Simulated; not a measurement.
# The cost of calculations on WNH

WNH has 3 atoms, and is taken here as neutral and with spin multiplicity 5, which need not be its ground state. A run at the CCSDT(Q)/def2-TZVPP level (101 basis functions) finished in 39 s, on one NVIDIA H100 GPU and 2 threads of an AMD EPYC 7R13 (Zen 3). Every run below took under a minute.

Neighbour distances: W–N 1.69 Å, N–H 1.01 Å. Single points, computed with an electronic-structure code. Settings: unrestricted; core potential.

| Method | Basis | Energy (hartree) | Correlation energy (hartree) | Wall time | Hardware | Notes |
| --- | --- | --- | --- | --- | --- | --- |
| PBE | def2-TZVPP (101 functions) | −122.31619 | – | 7.0 s | 1 × NVIDIA H100 + 2 threads, AMD EPYC 7R13 (Zen 3) |  |
| r²SCAN | def2-TZVPP (101 functions) | −122.35214 | – | 2.9 s | 1 × NVIDIA H100 + 2 threads, AMD EPYC 7R13 (Zen 3) |  |
| HF | def2-TZVPP (101 functions) | −121.37945 | – | 4.1 s | 1 thread, AMD EPYC 7R13 (Zen 3) |  |
| B3LYP | def2-TZVPP (101 functions) | −122.35792 | – | 1.5 s | 1 × NVIDIA H100 + 2 threads, AMD EPYC 7R13 (Zen 3) |  |
| PBE0 | def2-TZVPP (101 functions) | −122.26691 | – | 1.5 s | 1 × NVIDIA H100 + 2 threads, AMD EPYC 7R13 (Zen 3) |  |
| ωB97M-V | def2-TZVPP (101 functions) | −122.22118 | – | 3.0 s | 1 × NVIDIA H100 + 2 threads, AMD EPYC 7R13 (Zen 3) |  |
| B2PLYP | def2-TZVPP (101 functions) | −122.09923 | – | 2.1 s | 1 × NVIDIA H100 + 2 threads, AMD EPYC 7R13 (Zen 3) | 5 frozen orbitals |
| RPA@PBE | def2-TZVPP (101 functions) | −121.90376 | −0.55985 | 2.8 s | 1 × NVIDIA H100 + 2 threads, AMD EPYC 7R13 (Zen 3) | 5 frozen orbitals |
| CCSD(T) | def2-TZVPP (101 functions) | −121.73756 | −0.35811 | 20 s | 1 × NVIDIA H100 + 2 threads, AMD EPYC 7R13 (Zen 3) | 5 frozen orbitals |
| CCSD(T) | def2-QZVPP (168 functions) | −121.76215 | −0.37779 | 29 s | 1 × NVIDIA H100 + 2 threads, AMD EPYC 7R13 (Zen 3) | 5 frozen orbitals |
| CCSDT(Q) | def2-TZVPP (101 functions) | −121.73994 | −0.36048 | 39 s | 1 × NVIDIA H100 + 2 threads, AMD EPYC 7R13 (Zen 3) | 5 frozen orbitals |

No ratio to PBE/def2-TZVPP is drawn for the higher levels, because of different settings or searches for a lower state. ⟨S²⟩ of the unrestricted determinant reaches 6.25, against 6.00 for a pure spin state. CCSDT(Q)/def2-TZVPP lies 2.38 millihartree below CCSD(T)/def2-TZVPP. The T1 diagnostic reaches 0.051, so coupled cluster is less dependable here than usual.

The CCSDT(Q)/def2-TZVPP run was launched with `dft run in.yaml --threads 2 --pin off --events-out ev --progress --plain --max-ram 23808MiB --backend cuda --devices 0, --max-vram 18GiB`.

Each time is the wall time of a single run on a host shared with other jobs, which makes it rough. Other jobs may have used the GPU too. The times of the program are those of a development build of December 2026. Unless noted, its times include a search for a lower state from other starts. The results hold for the settings shown, and need not be converged.
